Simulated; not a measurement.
V3Si: results and run times by method

The system is a crystal of composition V3Si. A relaxation of cell and atoms at the r²SCAN level (8 atoms, 12×12×8 k mesh) finished in 5.7 min, on 2 threads of an Arm Neoverse V2.

Starting cell: 8 atoms, space group P6_3/mmc, edges of 5.265, 5.265 and 4.349 Å, angles of 90°, 90° and 120°, 13.05 Å³ per atom. Relaxation of cell and atoms, run with an electronic-structure code. Further output: populations. Settings: plane waves to 500 eV with PAW; a 12×12×8 k mesh; spin-polarised. r²SCAN took 5.7 min on 2 threads of an Arm Neoverse V2. Result: relaxed volume 13.07 Å³/atom, no gap, net moment 2.08 μB.

Starting cell: 8 atoms, space group P6_3/mmc, edges of 5.238, 5.238 and 4.308 Å, angles of 90°, 90° and 120°, 12.80 Å³ per atom. Relaxation of cell and atoms, run with an electronic-structure code. Settings: plane waves to 420 eV with PAW; a 12×12×8 k mesh; no spin polarisation. PBEsol took 70 s on 2 threads of an Intel Xeon Platinum 8488C (Sapphire Rapids). Result: relaxed volume 12.80 Å³/atom, no gap.

The r²SCAN run was launched with:
    dft run input.yaml --threads 2 --pin off --max-ram 5120MiB --backend cpu --events-out ev --progress --plain --runs-dir out

Times are wall-clock times, each measured once on a shared host, where other jobs can slow it. The program was a development build of December 2026, and later builds may differ in speed. With spin, its times can include a search for a lower state. Some runs may not have reached the lowest state. Results belong to these settings; their convergence is not shown here.
